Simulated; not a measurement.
The cost of calculations on C2H7FOSi

C2H7FOSi (SMILES OC(F)C[SiH3]) has 12 atoms, and is taken here as neutral and with spin multiplicity 1. A run at the CCSD(T)/def2-TZVPP level (264 basis functions) needed 3.3 min, on 4 threads of an Arm Neoverse V2.

Neighbour distances include: Si–C 1.88 Å, C–F 1.39 Å, C–O 1.38 Å, C–C 1.50 Å. Single points, computed with an electronic-structure code. Hardware for each run: 4 threads of an Arm Neoverse V2.

Method      Basis                       Energy (hartree)  Correlation energy (hartree)  HOMO–LUMO gap (eV)  Dipole (D)  Wall time  Notes
LDA         def2-TZVPP (264 functions)  −542.00863        –                             7.11                –           1.4 s
BLYP-D4     def2-TZVPP (264 functions)  −545.04642        –                             7.09                –           2.1 s
B97M-V      def2-TZVPP (264 functions)  −544.96888        –                             7.86                –           10 s
r²SCAN-D4   def2-TZVPP (264 functions)  −544.94963        –                             8.08                1.66        5.0 s      also forces
HSE06-D4    def2-TZVPP (264 functions)  −544.69336        –                             8.88                –           3.2 s
PBE0-D4     def2-TZVPP (264 functions)  −544.71291        –                             9.66                –           3.0 s
r²SCAN0-D4  def2-TZVPP (264 functions)  −544.91524        –                             10.29               –           4.9 s
PBE-QIDH    def2-TZVPP (264 functions)  −544.58978        –                             –                   –           5.5 s      9 frozen orbitals
MP2         def2-QZVPP (508 functions)  −544.22302        −1.03572                      –                   –           25 s       9 frozen orbitals
RPA@PBE     def2-TZVPP (264 functions)  −544.66953        −1.56626                      –                   –           6.0 s      9 frozen orbitals
CCSD(T)     def2-TZVPP (264 functions)  −544.20484        −1.03805                      –                   –           3.3 min    9 frozen orbitals

With matching settings and hardware, PBE-QIDH/def2-TZVPP took about 4.1 times as long as LDA/def2-TZVPP, RPA@PBE/def2-TZVPP about 4.4 times and CCSD(T)/def2-TZVPP about 150 times. No ratio to LDA/def2-TZVPP is drawn for r²SCAN-D4/def2-TZVPP or MP2/def2-QZVPP, since the runs differ in settings.

The CCSD(T)/def2-TZVPP run was launched with:
    dft run in.yaml --threads 4 --pin off --events-out ev --progress --plain --max-ram 10444MiB

Times are wall-clock times, each measured once on a host shared with other jobs, which makes it rough. The times of the program are those of a development build of December 2026. Unless noted, its times include a search for a lower state from other starts. The results hold for the settings shown, and need not be converged.
